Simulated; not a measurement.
The cost of calculations on C12H26

C12H26 has 38 atoms, and is taken here with a charge of +1 and with spin multiplicity 2. A run at the B3LYP-D4/def2-SVP level (298 basis functions) finished in 68 s, on 4 threads of an Arm Neoverse V1, building on an earlier run. Every run below took under five minutes.

Neighbour distances: C–C 1.53 to 1.54 Å, C–H 1.11 Å. Single points, run with an electronic-structure code. Settings: def2-SVP (298 functions); unrestricted; no search from other starts. Hardware for each run: 4 threads of an Arm Neoverse V1.

Method    Energy (hartree)  Wall time  Notes
PBE-D4    −471.62182        21 s       started from an earlier run
B3LYP-D4  −472.30903        68 s       started from an earlier run
PBE0-D4   −471.69807        2.5 min

No ratio to PBE-D4 is drawn for B3LYP-D4 or PBE0-D4, because of different settings or a start from an earlier run.

The B3LYP-D4 run was launched with:
    dft run in.yaml --threads 4 --pin off --events-out ev --progress --plain --max-ram 6963MiB

Each time is the wall time of a single run on a host shared with other jobs, which makes it rough. The times of the program are those of a development build of December 2026. The results hold for the settings shown, and need not be converged.
